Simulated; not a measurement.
Si3O2: results and run times by method

Si3O2 has 5 atoms, and is taken here with a charge of +1 and with spin multiplicity 2. A geometry optimisation at the B3LYP-D4/def2-TZVPP level (188 basis functions) needed 41 s, on 4 threads of an Intel Xeon Platinum 8259CL (Cascade Lake).

Neighbour distances at the start: Si–O 1.65 to 1.76 Å. Geometry optimisations, computed with an electronic-structure code. Settings: unrestricted.

Method     Basis                       Energy (hartree)  Wall time  Hardware
PBE-D4     def2-SVP (82 functions)     −1017.74028       10 s       2 threads, Intel Xeon Platinum 8581C (Emerald Rapids)
r²SCAN-D4  def2-TZVPP (188 functions)  −1018.66203       69 s       4 threads, Intel Xeon Platinum 8259CL (Cascade Lake)
HF         6-31G* (87 functions)       −1016.30609       13 s       2 threads, Intel Xeon Platinum 8581C (Emerald Rapids)
B3LYP-D4   def2-TZVPP (188 functions)  −1018.89299       41 s       4 threads, Intel Xeon Platinum 8259CL (Cascade Lake)
PBE0-D4    def2-TZVPP (188 functions)  −1018.29930       22 s       4 threads, Intel Xeon 6975P-C (Granite Rapids)

No ratio to PBE-D4/def2-SVP is drawn for r²SCAN-D4/def2-TZVPP, B3LYP-D4/def2-TZVPP or PBE0-D4/def2-TZVPP, since the runs differ in hardware and settings.

The B3LYP-D4/def2-TZVPP run was launched with:
    dft run input.yaml --threads 4 --pin off --max-ram 10240MiB --backend cpu --events-out ev --progress --plain --runs-dir out

Times are wall-clock times, each measured once on a host shared with other jobs, which makes it rough. The program was a development build of December 2026, and later builds may differ in speed. Unless noted, its times include a search for a lower state from other starts. Results belong to these settings; their convergence is not shown here.
